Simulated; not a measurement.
# How long does r²SCAN take for InSiNH5Cl?

InSiNH5Cl has 9 atoms, and is taken here as neutral and with spin multiplicity 1. A run at the r²SCAN-D4/def2-SVP level (101 basis functions) took 2.0 s, on 2 threads of an Intel Xeon Platinum 8259CL (Cascade Lake).

Neighbour distances include: In–Cl 2.76 Å, Si–Cl 2.08 Å, Si–N 1.69 Å, Si–H 1.46 to 1.47 Å. No bond of normal length joins InSiNH4Cl and H, which come within 1.68 Å. Single points, computed with an electronic-structure code. Each one ran with 2 threads of an Intel Xeon Platinum 8259CL (Cascade Lake).

| Method | Basis | Energy (hartree) | HOMO–LUMO gap (eV) | Wall time | Notes |
| --- | --- | --- | --- | --- | --- |
| r²SCAN-D4 | def2-SVP (101 functions) | −997.32781 | 2.87 | 2.0 s | no search from other starts; core potential |
| HF | STO-3G (55 functions) | −6479.65112 | – | 0.75 s |  |

No cost ratio is given, since the runs differ in settings.

The r²SCAN-D4/def2-SVP run was launched with `dft run input.yaml --threads 2 --pin off --max-ram 4350MiB --events-out events.jsonl --progress --plain --runs-dir runs`.

Each time is the wall time of a single run on a shared host, where other jobs can slow it. The times of the program are those of a development build of December 2026. Unless noted, its times include a search for a lower state from other starts. Results belong to these settings; their convergence is not shown here.
